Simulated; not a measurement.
# What HF and r²SCAN cost for CH3NaSeSi

CH3NaSeSi (SMILES C=[Si]=[Se+][NaH-]) has 7 atoms, and is taken here as neutral and with spin multiplicity 1. A run at the r²SCAN-D4/def2-SVP level (94 basis functions) finished in 7.8 s, on 1 thread of an AMD EPYC (Zen 3). Every run below took under ten seconds.

Neighbour distances include: Si–Se 2.11 Å, Na–Se 3.19 Å, Si–C 1.76 Å, Na–H 1.57 Å. Single points, run with an electronic-structure code. Each one ran with 1 thread of an AMD EPYC (Zen 3).

| Method | Basis | Energy (hartree) | Wall time | Notes |
| --- | --- | --- | --- | --- |
| r²SCAN-D4 | def2-SVP (94 functions) | −2892.58912 | 7.8 s | no search from other starts |
| HF | STO-3G (44 functions) | −2857.92711 | 1.2 s |  |

No ratio is drawn from the two times, since the runs differ in settings.

The r²SCAN-D4/def2-SVP run was launched with `dft run input.yaml --threads 1 --pin off --max-ram 2610MiB --events-out events.jsonl --progress --plain --runs-dir runs`.

Each time is the wall time of a single run on a shared host, where other jobs can slow it. The times of the program are those of a development build of December 2026. Unless noted, its times include a search for a lower state from other starts. Results belong to these settings; their convergence is not shown here.
